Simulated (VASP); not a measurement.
Timings for SrWO4: LDA and r²SCAN

The system is a periodic cell of composition SrWO4. A run at the r²SCAN level (12 atoms, 6×6×6 k mesh) took 44 min in VASP, with 1 MPI rank on an Intel Xeon (Emerald Rapids).

Starting cell: 12 atoms, edges of 6.846, 6.846 and 5.310 Å, angles of 112.8°, 112.8° and 113.5°, 13.43 Å³ per atom. Relaxation of cell and atoms, run with VASP 6.6.1. Settings: plane waves to 600 eV with PAW (O, Sr_sv, W_sv); a 6×6×6 k mesh; no spin polarisation. LDA took 2.9 h with 1 MPI rank on an Intel Xeon. Result: relaxed volume 13.82 Å³/atom, gap 4.29 eV.

Another cell: 12 atoms, space group I4_1/a, edges of 6.847, 6.847 and 5.301 Å, angles of 112.8°, 112.8° and 113.6°, 13.42 Å³ per atom. Single point with forces, stress and fields on a grid, computed with VASP 6.6.1. Settings: plane waves to 660 eV with PAW (O, Sr_sv, W_sv); a 6×6×6 k mesh; no spin polarisation. r²SCAN took 44 min with 1 MPI rank on an Intel Xeon (Emerald Rapids). Result: gap 4.94 eV, pressure 10.5 GPa, largest force 0.481 eV/Å.

The time of r²SCAN includes a first step with PBE, which took 12 min.

Each step of the r²SCAN run was launched with:
    mpirun -np 1 vasp_std > vasp.out

Each time is the wall time of a single run on a host shared with other jobs, which makes it rough. Gaps are read on the k mesh, which can miss the band edges. Results belong to these settings; their convergence is not shown here.
